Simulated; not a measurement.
# Timings for LiErSe2: PBE and r²SCAN

The system is a crystal of composition LiErSe2. A run at the r²SCAN+U level (4 atoms, 6×6×6 k mesh) needed 17 s, on 4 threads of an Intel Xeon Platinum 8488C (Sapphire Rapids). Every run below took under five minutes.

Cell: 4 atoms, space group R-3m, edges of 7.707 Å, angles of 30.4°, 26.03 Å³ per atom. Single point with forces, stress and populations, computed with an electronic-structure code. Settings: plane waves to 500 eV with PAW; a 6×6×6 k mesh; spin-polarised. r²SCAN+U (U = 1 eV on Er) took 17 s on 4 threads of an Intel Xeon Platinum 8488C (Sapphire Rapids). Result: gap 1.39 eV, pressure 1.6 GPa, net moment 3.00 μB.

Another cell: 4 atoms, space group R-3m, edges of 6.847 Å, angles of 34.1°, 22.50 Å³ per atom. Single point with forces, stress and fields on a grid, computed with an electronic-structure code. Settings: plane waves to 420 eV with PAW; an 8×8×8 k mesh; spin-polarised. PBE took 2.9 min on 2 threads of an Arm Neoverse V1. Result: no gap, pressure 1.6 GPa, net moment 2.90 μB.

The r²SCAN+U run was launched with `dft run input.yaml --threads 4 --pin off --max-ram 6144MiB --backend cpu --events-out ev --progress --plain --runs-dir out`.

Times are wall-clock times, each measured once on a host shared with other jobs, which makes it rough. The times of the program are those of a development build of December 2026. With spin, its times can include a search for a lower state. Gaps are read on the k mesh, which can miss the band edges. Some runs may not have reached the lowest state. Results belong to these settings; their convergence is not shown here.
